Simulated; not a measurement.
# Timings for C4H3B: PBE, CCSD(T) and more

C4H3B has 8 atoms, and is taken here as neutral and with spin multiplicity 1. A run at the CCSD(T)/def2-TZVPP level (197 basis functions) needed 3.9 min, on 2 threads of an Arm Neoverse V1.

Neighbour distances: C–C 1.29 to 1.30 Å, B–C 1.38 to 1.51 Å, C–H 1.09 to 1.10 Å. Single points, computed with an electronic-structure code. Settings: def2-TZVPP (197 functions). Each one ran with 2 threads of an Arm Neoverse V1.

| Method | Energy (hartree) | Correlation energy (hartree) | HOMO–LUMO gap (eV) | Wall time | Notes |
| --- | --- | --- | --- | --- | --- |
| PBE-D4 | −178.66417 | – | – | 13 s |  |
| r²SCAN-D4 | −178.79083 | – | – | 25 s |  |
| B3LYP-D4 | −178.92580 | – | – | 19 s |  |
| PBE0-D4 | −178.67183 | – | 1.63 | 14 s |  |
| ωB97M-V | −178.82803 | – | – | 42 s |  |
| CCSD(T) | −178.48472 | −0.74718 | – | 3.9 min | 5 frozen orbitals |

On like hardware and at like settings, r²SCAN-D4 took about 1.9 times as long as PBE-D4, ωB97M-V about 3.2 times and CCSD(T) about 18 times.

The CCSD(T) run was launched with `dft run in.yaml --threads 2 --pin off --events-out ev --progress --plain --max-ram 4352MiB`.

Each time is the wall time of a single run on a host shared with other jobs, which makes it rough. The program was a development build of December 2026, and later builds may differ in speed. Unless noted, its times include a search for a lower state from other starts. The results hold for the settings shown, and need not be converged.
